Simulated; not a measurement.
Timings for Tl4H5: LDA, CCSD(T) and more

Tl4H5 has 9 atoms, and is taken here with a charge of −1 and with spin multiplicity 1. A run at the CCSD(T)/def2-SVPD level (168 basis functions) needed 3.1 min, on 4 threads of an Intel Xeon at 2.5 GHz, building on an earlier run. Every run below took under five minutes.

Neighbour distances: Tl–Tl 3.29 Å, Tl–H 1.93 to 2.20 Å. No bond of normal length joins Tl3H3, Tl, H and H, which come within 2.20 Å. Single points, run with an electronic-structure code. Settings: no search from other starts; core potential; started from an earlier run. Each one ran with 4 threads of an Intel Xeon at 2.5 GHz.

Method      Basis                       Energy (hartree)  Correlation energy (hartree)  HOMO–LUMO gap (eV)  Wall time  Notes
LDA         def2-TZVPD (269 functions)  −692.13378        –                             1.88                9.0 s
BLYP-D4     def2-TZVPD (269 functions)  −693.07009        –                             1.95                14 s
r²SCAN-D4   def2-TZVPD (269 functions)  −693.44198        –                             2.32                20 s
PBE0-D4     def2-TZVPD (269 functions)  −693.11700        –                             3.30                23 s
r²SCANh-D4  def2-TZVPD (269 functions)  −693.34241        –                             2.81                27 s
MP2         def2-TZVPD (269 functions)  −690.51248        −1.57799                      –                   33 s       16 frozen orbitals
CCSD(T)     def2-SVPD (168 functions)   −689.42395        −0.50623                      –                   3.1 min    16 frozen orbitals

No ratio to LDA/def2-TZVPD is drawn for the higher levels, because of different settings or a start from an earlier run.

The CCSD(T)/def2-SVPD run was launched with:
    dft run in.yaml --threads 4 --pin off --events-out ev --progress --plain --max-ram 4787MiB

Each time is the wall time of a single run on a shared host, where other jobs can slow it. The program was a development build of December 2026, and later builds may differ in speed. Results belong to these settings; their convergence is not shown here.
